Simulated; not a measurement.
The cost of calculations on Li12F12

Li12F12 has 24 atoms, and is taken here as neutral and with spin multiplicity 1. A run at the MP2/def2-SVP level (276 basis functions) took 16 s, on 4 threads of an Arm Neoverse V2, building on an earlier run. Every run below took under a minute.

Neighbour distances: Li–F 1.78 to 2.08 Å, Li–Li 2.44 to 3.13 Å. Single points, run with an electronic-structure code. Settings: no search from other starts. Each run used 4 threads of an Arm Neoverse V2.

Method     Basis                      Energy (hartree)  Correlation energy (hartree)  HOMO–LUMO gap (eV)  Wall time  Notes
PBE-D4     def2-TZVP (540 functions)  −1289.17371       –                             6.80                16 s       started from an earlier run
r²SCAN-D4  def2-TZVP (540 functions)  −1290.06025       –                             7.86                36 s       started from an earlier run; also forces
HF         6-31G (216 functions)      −1284.32839       –                             16.06               5.5 s
B3LYP-D4   6-31G (216 functions)      −1290.15536       –                             8.69                13 s
HSE06      6-31G (216 functions)      −1289.56045       –                             –                   45 s       scalar-relativistic
PBE0-D4    def2-TZVP (540 functions)  −1289.21379       –                             9.41                49 s       started from an earlier run; also forces
MP2        def2-SVP (276 functions)   −1285.88485       −2.49247                      –                   16 s       12 frozen orbitals; started from an earlier run

At the same numerical settings on the same kind of machine, B3LYP-D4/6-31G took about 2.3 times as long as HF/6-31G. No ratio to HF/6-31G is drawn for HSE06/6-31G, PBE0-D4/def2-TZVP or MP2/def2-SVP, since the runs differ in settings.

The MP2/def2-SVP run was launched with:
    dft run in.yaml --threads 4 --pin off --events-out ev --progress --plain --max-ram 6963MiB

Each time is the wall time of a single run on a host shared with other jobs, which makes it rough. The program was a development build of December 2026, and later builds may differ in speed. The results hold for the settings shown, and need not be converged.
